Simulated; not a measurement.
The cost of calculations on C2H5F3OZr

C2H5F3OZr has 12 atoms, and is taken here with a charge of +1 and with spin multiplicity 2. A run at the PBE0/def2-SVPD level (206 basis functions) needed 39 s, on 2 threads of an Arm Neoverse V2. Every run below took under a minute.

Neighbour distances include: Zr–F 1.91 Å, Zr–O 1.89 Å, C–O 1.40 Å, C–C 1.51 Å. Single point, run with an electronic-structure code. Settings: def2-SVPD (206 functions); unrestricted; core potential. PBE0 took 39 s on 2 threads of an Arm Neoverse V2. Result: energy −500.15410 hartree.

Neighbour distances include: Zr–F 1.91 Å, Zr–O 1.89 Å, C–O 1.40 Å, C–C 1.51 Å. Single point with forces, computed with an electronic-structure code. Settings: x2c-TZVPPall (335 functions); restricted open-shell. SVWN5 took 20 s on 4 threads of an Arm Neoverse V1. Result: energy −4045.29632 hartree.

The PBE0/def2-SVPD run was launched with:
    dft run input.yaml --threads 2 --pin off --max-ram 6090MiB --events-out events.jsonl --progress --plain --runs-dir runs

Times are wall-clock times, each measured once on a shared host, where other jobs can slow it. The times of the program are those of a development build of December 2026. Unless noted, its times include a search for a lower state from other starts. The results hold for the settings shown, and need not be converged.
